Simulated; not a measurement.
# The cost of calculations on Si2NH5SO

Si2NH5SO has 10 atoms, and is taken here as neutral and with spin multiplicity 1. A run at the CCSD(T)/def2-TZVPP level (258 basis functions) finished in 34 s, on 4 threads of an Intel Xeon 6975P-C (Granite Rapids). Every run below took under a minute.

Neighbour distances include: Si–S 2.12 Å, Si–Si 2.44 Å, Si–O 1.67 Å, Si–N 1.73 Å. Single points, computed with an electronic-structure code. Each one ran with 4 threads of an Intel Xeon 6975P-C (Granite Rapids).

| Method | Basis | Energy (hartree) | Correlation energy (hartree) | HOMO–LUMO gap (eV) | Dipole (D) | Wall time | Notes |
| --- | --- | --- | --- | --- | --- | --- | --- |
| LDA | def2-TZVPP (258 functions) | −1105.72569 | – | 5.04 | – | 0.80 s |  |
| BLYP-D4 | def2-TZVPP (258 functions) | −1110.38958 | – | 5.15 | – | 1.2 s |  |
| B97M-V | def2-TZVPP (258 functions) | −1110.13498 | – | 5.79 | – | 3.7 s |  |
| r²SCAN-D4 | def2-TZVPP (258 functions) | −1110.27293 | – | 5.83 | 2.35 | 2.4 s | also forces |
| HSE06-D4 | def2-TZVPP (258 functions) | −1109.86746 | – | 6.54 | – | 2.0 s |  |
| LC-ωPBE | def2-TZVPP (258 functions) | −1110.03900 | – | 12.22 | – | 1.6 s |  |
| PBE0-D4 | def2-TZVPP (258 functions) | −1109.89454 | – | 7.31 | – | 1.8 s |  |
| PBE-QIDH | def2-TZVPP (258 functions) | −1109.61947 | – | – | – | 3.0 s | 17 frozen orbitals |
| MP2 | def2-QZVPP (474 functions) | −1108.84274 | −0.91931 | – | – | 12 s | 17 frozen orbitals |
| RPA@PBE | def2-TZVPP (258 functions) | −1109.22233 | −1.40661 | – | – | 2.6 s | 17 frozen orbitals |
| CCSD(T) | def2-TZVPP (258 functions) | −1108.81761 | −0.93091 | – | – | 34 s | 17 frozen orbitals |

With matching settings and hardware, PBE-QIDH/def2-TZVPP took about 2.5 times as long as BLYP-D4/def2-TZVPP, RPA@PBE/def2-TZVPP about 2.2 times and CCSD(T)/def2-TZVPP about 28 times. No ratio to BLYP-D4/def2-TZVPP is drawn for r²SCAN-D4/def2-TZVPP or MP2/def2-QZVPP, since the runs differ in settings.

The CCSD(T)/def2-TZVPP run was launched with `dft run in.yaml --threads 4 --pin off --events-out ev --progress --plain --max-ram 10444MiB`.

Each time is the wall time of a single run on a shared host, where other jobs can slow it. The times of the program are those of a development build of December 2026. Unless noted, its times include a search for a lower state from other starts. Results belong to these settings; their convergence is not shown here.
